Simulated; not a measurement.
# K2MgF4: results and run times by method

The system is a crystal of composition K2MgF4. A run at the HSE06 level (7 atoms, 6×6×6 k mesh) took 2.4 min, on 4 threads of an Intel Xeon Platinum 8559C (Emerald Rapids). Every run below took under five minutes.

Cell: 7 atoms, space group I4/mmm, edges of 7.134 Å, angles of 147.8°, 147.8° and 46.2°, 14.69 Å³ per atom. Single points with forces, stress and bands on a path, computed with an electronic-structure code. Settings: no spin polarisation. Each run used 4 threads of an Intel Xeon Platinum 8559C (Emerald Rapids).

| Method | Basis | k mesh | Gap (eV) | Pressure (GPa) | Largest force (eV/Å) | Wall time | Notes |
| --- | --- | --- | --- | --- | --- | --- | --- |
| PBE | PAW, 420 eV | 10×10×10 | 6.74 | 3.2 | 0.170 | 3.9 s |  |
| r²SCAN | PAW, 500 eV | 10×10×10 | 7.50 | 0.0 | 0.002 | 7.6 s | also fields on a grid |
| HSE06 | PAW, 420 eV | 6×6×6 | 8.83 | 1.2 | 0.039 | 2.4 min |  |
| PBE0 | PAW, 420 eV | 6×6×6 | 9.61 | 1.1 | 0.034 | 1.9 min |  |

No ratio to PBE is drawn for r²SCAN, HSE06 or PBE0, since the runs differ in settings.

Starting cell: 7 atoms, space group I4/mmm, edges of 7.124 Å, angles of 147.6°, 147.6° and 46.4°, 14.76 Å³ per atom. Relaxation of cell and atoms, computed with an electronic-structure code. Further output: fields on a grid. Settings: plane waves to 500 eV with PAW; an 8×8×8 k mesh; no spin polarisation. r²SCAN+rVV10 took 81 s on 4 threads of an Arm Neoverse V1. Result: relaxed volume 14.45 Å³/atom, gap 7.50 eV.

The HSE06 run was launched with `dft run input.yaml --threads 4 --pin off --max-ram 5529MiB --backend cpu --events-out ev --progress --plain --runs-dir out`.

Each time is the wall time of a single run on a shared host, where other jobs can slow it. The times of the program are those of a development build of December 2026. Gaps are read on the k mesh, which can miss the band edges. Results belong to these settings; their convergence is not shown here.
